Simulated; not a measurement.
# How long does CCSD(T) take for InSiH5O4?

InSiH5O4 has 11 atoms, and is taken here as neutral and with spin multiplicity 1. A run at the CCSD(T)/def2-SVP level (125 basis functions) needed 35 s, on 2 threads of an Arm Neoverse V2.

Neighbour distances include: In–Si 2.93 Å, In–O 1.99 to 2.42 Å, Si–O 1.61 to 1.72 Å, In–H 1.70 Å. Single points, run with an electronic-structure code. Settings: core potential. Each one ran with 2 threads of an Arm Neoverse V2.
- MP2 (def2-TZVPP, 286 functions; 13 frozen orbitals): 11 s; energy −782.22891 hartree, correlation energy −1.37230 hartree
- CCSD(T) (def2-SVP, 125 functions; 13 frozen orbitals): 35 s; energy −781.33102 hartree, correlation energy −0.98881 hartree

No ratio is drawn from the two times, since the runs differ in settings.

Another geometry was used too. Neighbour distances include: In–Si 2.87 Å, In–O 1.93 to 2.43 Å, Si–O 1.59 to 1.68 Å, In–H 1.66 Å. Single point, computed with an electronic-structure code. Settings: def2-SVP (125 functions); no search from other starts; core potential. r²SCAN-D4 took 3.0 s on 2 threads of an Arm Neoverse V2. Result: energy −783.25882 hartree, HOMO–LUMO gap 6.05 eV.

The CCSD(T)/def2-SVP run was launched with `dft run input.yaml --threads 2 --pin off --max-ram 5220MiB --events-out events.jsonl --progress --plain --runs-dir runs`.

Times are wall-clock times, each measured once on a shared host, where other jobs can slow it. The times of the program are those of a development build of December 2026. Unless noted, its times include a search for a lower state from other starts. Results belong to these settings; their convergence is not shown here.
